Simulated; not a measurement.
# Timings for CH5O3Sc: revPBE and PBE0

CH5O3Sc has 10 atoms, and is taken here with a charge of +1 and with spin multiplicity 2. A run at the PBE0/def2-TZVPD level (250 basis functions) needed 56 s, on 2 threads of an Arm Neoverse V1.

Neighbour distances: Sc–O 1.86 to 1.87 Å, C–O 1.38 Å, O–H 0.96 Å, C–H 1.11 Å. Single point, run with an electronic-structure code. Settings: def2-TZVPD (250 functions); unrestricted. PBE0 took 56 s on 2 threads of an Arm Neoverse V1. Result: energy −1026.95967 hartree.

Another geometry was used too. Neighbour distances: Sc–O 1.87 Å, C–O 1.38 Å, O–H 0.95 Å, C–H 1.10 Å. Single point with forces, computed with an electronic-structure code. Settings: x2c-TZVPPall (258 functions); unrestricted; scalar-relativistic. revPBE-D3(BJ) took 17 s on 4 threads of an Arm Neoverse V1. Result: energy −1031.05224 hartree.

The PBE0/def2-TZVPD run was launched with `dft run input.yaml --threads 2 --pin off --max-ram 5220MiB --events-out events.jsonl --progress --plain --runs-dir runs`.

Each time is the wall time of a single run on a host shared with other jobs, which makes it rough. The times of the program are those of a development build of December 2026. Unless noted, its times include a search for a lower state from other starts. Results belong to these settings; their convergence is not shown here.
